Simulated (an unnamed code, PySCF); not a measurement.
Timings for C3H8O3Si: PBE, CCSD(T) and more

C3H8O3Si (SMILES CO[SiH2]OC(C)=O) has 15 atoms, and is taken here as neutral and with spin multiplicity 1. A run at the CCSD(T)/def2-TZVPP level (340 basis functions) finished in 17 s in the unnamed code, on one NVIDIA H100 GPU and 2 threads of an AMD EPYC 7R13 (Zen 3).

Neighbour distances include: Si–O 1.63 to 1.68 Å, C–O 1.21 to 1.41 Å, C–C 1.49 Å, Si–H 1.48 Å. Single points, computed with the unnamed code. Hardware for each run: one NVIDIA H100 GPU and 2 threads of an AMD EPYC 7R13 (Zen 3).

Method     Basis                       Energy (hartree)  Correlation energy (hartree)  HOMO–LUMO gap (eV)  Dipole (D)  Wall time  Notes
PBE-D4     def2-TZVPP (340 functions)  −634.00442        –                             5.38                1.51        2.9 s      also forces
r²SCAN-D4  def2-TZVPP (340 functions)  −634.34192        –                             6.00                1.55        4.0 s      also forces
B3LYP-D4   def2-TZVPP (340 functions)  −634.59154        –                             7.67                1.51        2.7 s      also forces
PBE0-D4    def2-TZVPP (340 functions)  −634.04569        –                             8.22                –           2.6 s
ωB97X-V    def2-TZVPP (340 functions)  −634.39185        –                             13.10               –           6.0 s
B2PLYP     def2-TZVPP (340 functions)  −634.17483        –                             –                   –           3.3 s      11 frozen orbitals
MP2        def2-QZVPP (652 functions)  −633.48717        −1.41471                      –                   –           6.0 s      11 frozen orbitals
CCSD(T)    def2-TZVPP (340 functions)  −633.45858        −1.41195                      –                   –           17 s       11 frozen orbitals

No ratio to PBE-D4/def2-TZVPP is drawn for the higher levels, because of different settings or a GPU on a shared host.

Another geometry was used too. Neighbour distances include: Si–O 1.65 to 1.71 Å, C–O 1.21 to 1.40 Å, C–C 1.50 Å, Si–H 1.49 Å. NMR calculations, computed with PySCF 2.14.0 (with in-house routines). Settings: pcSseg-1 (166 functions); density fitting. Hardware for each run: 1 thread of an Arm Neoverse V2.

Method  Mean C shielding (ppm)  Mean H shielding (ppm)  HOMO–LUMO gap (eV)  Notes
KT3     103.3                   27.90                   5.63
PBE0    100.6                   27.86                   8.25                also field gradients

The CCSD(T)/def2-TZVPP run was launched with:
    dft run in.yaml --threads 2 --pin off --events-out ev --progress --plain --max-ram 22528MiB --backend cuda --devices 0, --max-vram 18GiB

Times are wall-clock times, each measured once on a shared host, where other jobs can slow it. Other jobs may have used the GPU too. The times of the unnamed code are those of a development build of December 2026. Unless noted, its times include a search for a lower state from other starts. Results belong to these settings; their convergence is not shown here.
